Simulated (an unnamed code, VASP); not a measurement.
# Timings for MgSiN2: PBE, G₀W₀@PBE and more

The system is a crystal of composition MgSiN2. A run at the G₀W₀@PBE level (4 atoms, 6×6×4 k mesh) took 15 min in the unnamed code, on 2 threads of an Arm Neoverse V1.

Cell: 4 atoms, space group P-4m2, edges of 2.989, 2.989 and 4.689 Å, angles of 90°, 10.48 Å³ per atom. Single points, computed with the unnamed code. Settings: no spin polarisation. Each one ran with 2 threads of an Arm Neoverse V1.

| Method | Basis | k mesh | Gap (eV) | Pressure (GPa) | Largest force (eV/Å) | Wall time | Notes |
| --- | --- | --- | --- | --- | --- | --- | --- |
| PBE | PAW, 420 eV | 8×8×6 | 3.18 | 4.6 | 0.129 | 4.1 s | also forces, stress and bands on a path |
| r²SCAN | PAW, 500 eV | 8×8×6 | 3.75 | 0.0 | 0.002 | 6.8 s | also forces, stress and bands on a path |
| HF | PAW, 420 eV | 6×6×4 | 12.10 | −1.8 | 0.239 | 63 s | also forces, stress and bands on a path |
| HSE06 | PAW, 420 eV | 6×6×4 | 4.48 | −0.7 | 0.048 | 50 s | also forces, stress and bands on a path |
| PBE0 | PAW, 420 eV | 6×6×4 | 5.23 | −0.8 | 0.054 | 49 s | also forces, stress, bands on a path and fields on a grid |
| G₀W₀@PBE | PAW, 420 eV | 6×6×4 | 4.63 | – | – | 15 min | 310 empty bands; screening to 220 eV; contour deformation |

With matching settings and hardware, HSE06 took about 0.79 times as long as HF. A ratio under one can come from fewer iterations or a quieter host. No ratio to HF is drawn for PBE0 or G₀W₀@PBE, since the runs differ in settings. The 4.63 eV of G₀W₀@PBE is a quasiparticle gap; its starting point has 3.18 eV.

The starting cell is the same as above. Relaxation of cell and atoms, run with VASP 6.6.1. Settings: plane waves to 600 eV with PAW (Mg, N, Si); a 6×6×4 k mesh; no spin polarisation. HSE06 result: relaxed volume 10.43 Å³/atom, gap 4.47 eV.

HSE06 includes a first relaxation with PBE.

Starting cell: 4 atoms, space group P-4m2, edges of 3.012, 3.012 and 4.728 Å, angles of 90°, 10.72 Å³ per atom. Relaxations of cell and atoms, computed with the unnamed code. Settings: an 8×8×6 k mesh; no spin polarisation. Each one ran with 2 threads of an Arm Neoverse V1.

| Method | Basis | Relaxed volume (Å³/atom) | Gap (eV) | Wall time |
| --- | --- | --- | --- | --- |
| PBEsol | PAW, 420 eV | 10.53 | 3.05 | 15 s |
| r²SCAN | PAW, 500 eV | 10.48 | 3.75 | 20 s |

No cost ratio is given, since the runs differ in settings.

The G₀W₀@PBE run was launched with `dft run input.yaml --threads 2 --pin off --max-ram 2211MiB --backend cpu --events-out ev --progress --plain --runs-dir out`.

Each time is the wall time of a single run on a shared host, where other jobs can slow it. The unnamed code was a development build of December 2026, and later builds may differ in speed. Gaps are read on the k mesh, which can miss the band edges. The results hold for the settings shown, and need not be converged.
